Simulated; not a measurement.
# How long does CCSD(T) take for C5H9BrSi?

C5H9BrSi (SMILES Br[SiH2]C1=CCCC1) has 16 atoms, and is taken here as neutral and with spin multiplicity 1. A run at the CCSD(T)/def2-SVP level (165 basis functions) took 68 s, on 4 threads of an Arm Neoverse V1. Every run below took under five minutes.

Neighbour distances include: Si–Br 2.24 Å, Si–C 1.85 Å, C–C 1.35 to 1.54 Å, Si–H 1.49 Å. Single points, run with an electronic-structure code. Each run used 4 threads of an Arm Neoverse V1.

| Method | Basis | Energy (hartree) | Correlation energy (hartree) | Wall time | Notes |
| --- | --- | --- | --- | --- | --- |
| MP2 | def2-TZVPP (371 functions) | −3057.27243 | −1.22154 | 16 s | 19 frozen orbitals |
| CCSD(T) | def2-SVP (165 functions) | −3056.52916 | −1.10755 | 68 s | 19 frozen orbitals |

No ratio is drawn from the two times, since the runs differ in settings.

Another geometry was used too. Neighbour distances include: Si–Br 2.23 Å, Si–C 1.86 Å, C–C 1.33 to 1.54 Å, Si–H 1.45 to 1.46 Å. Single point, computed with an electronic-structure code. Settings: def2-SVP (165 functions); no search from other starts. r²SCAN-D4 took 2.8 s on 4 threads of an Arm Neoverse V1. Result: energy −3058.93089 hartree.

The CCSD(T)/def2-SVP run was launched with `dft run input.yaml --threads 4 --pin off --max-ram 7830MiB --events-out events.jsonl --progress --plain --runs-dir runs`.

Each time is the wall time of a single run on a host shared with other jobs, which makes it rough. The program was a development build of December 2026, and later builds may differ in speed. Unless noted, its times include a search for a lower state from other starts. The results hold for the settings shown, and need not be converged.
